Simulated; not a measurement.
# Timings for C14H18Ru: PBE, CCSD(T) and more

C14H18Ru has 33 atoms, and is taken here as neutral and with spin multiplicity 1. A run at the CCSD(T)/def2-SVP level (317 basis functions) finished in 25 s, on one NVIDIA H100 GPU and 2 threads of an AMD EPYC 7R13 (Zen 3), building on an earlier run.

Neighbour distances: Ru–C 2.17 to 2.18 Å, C–C 1.43 to 1.54 Å, C–H 1.09 to 1.10 Å. Single points, run with an electronic-structure code. Settings: no search from other starts. Hardware for each run: one NVIDIA H100 GPU and 2 threads of an AMD EPYC 7R13 (Zen 3).

| Method | Basis | Energy (hartree) | Correlation energy (hartree) | HOMO–LUMO gap (eV) | Wall time | Notes |
| --- | --- | --- | --- | --- | --- | --- |
| PBE-D4 | def2-SVP (317 functions) | −638.24779 | – | 4.00 | 2.7 s | core potential; started from an earlier run |
| r²SCAN-D4 | def2-TZVP (582 functions) | −639.24312 | – | 4.37 | 3.8 s | density fitting; core potential; started from an earlier run |
| HF | STO-3G (115 functions) | −4931.91821 | – | 14.44 | 2.2 s |  |
| PBE0-D4 | def2-SVP (317 functions) | −638.27971 | – | 6.46 | 2.7 s | core potential; started from an earlier run |
| MP2 | def2-TZVP (582 functions) | −637.82380 | −2.88964 | – | 6.0 s | 14 frozen orbitals; core potential; started from an earlier run |
| CCSD(T) | def2-SVP (317 functions) | −636.90031 | −2.57019 | – | 25 s | 14 frozen orbitals; core potential; started from an earlier run |

No ratio to PBE-D4/def2-SVP is drawn for the higher levels, because of different settings or a start from an earlier run.

The CCSD(T)/def2-SVP run was launched with `dft run in.yaml --threads 2 --pin off --events-out ev --progress --plain --max-ram 22528MiB --backend cuda --devices 0, --max-vram 18GiB`.

Each time is the wall time of a single run on a shared host, where other jobs can slow it. Other jobs may have used the GPU too. The times of the program are those of a development build of December 2026. The results hold for the settings shown, and need not be converged.
